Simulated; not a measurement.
# What HF and r²SCAN cost for C3H6Li

C3H6Li (SMILES [Li][C+](C)C) has 10 atoms, and is taken here with a charge of +1 and with spin multiplicity 1. A run at the r²SCAN-D4/def2-SVP level (81 basis functions) took 2.4 s, on 1 thread of an Arm Neoverse V1.

Neighbour distances: C–C 1.45 to 1.46 Å, Li–C 2.05 Å, C–H 1.09 to 1.10 Å. Single points, computed with an electronic-structure code. Hardware for each run: 1 thread of an Arm Neoverse V1.
- r²SCAN-D4 (def2-SVP, 81 functions; no search from other starts): 2.4 s; energy −124.98164 hartree
- HF (STO-3G, 26 functions): 0.14 s; energy −122.82407 hartree

No cost ratio is given, since the runs differ in settings.

The r²SCAN-D4/def2-SVP run was launched with `dft run input.yaml --threads 1 --pin off --max-ram 2610MiB --events-out events.jsonl --progress --plain --runs-dir runs`.

Times are wall-clock times, each measured once on a shared host, where other jobs can slow it. The program was a development build of December 2026, and later builds may differ in speed. Unless noted, its times include a search for a lower state from other starts. The results hold for the settings shown, and need not be converged.
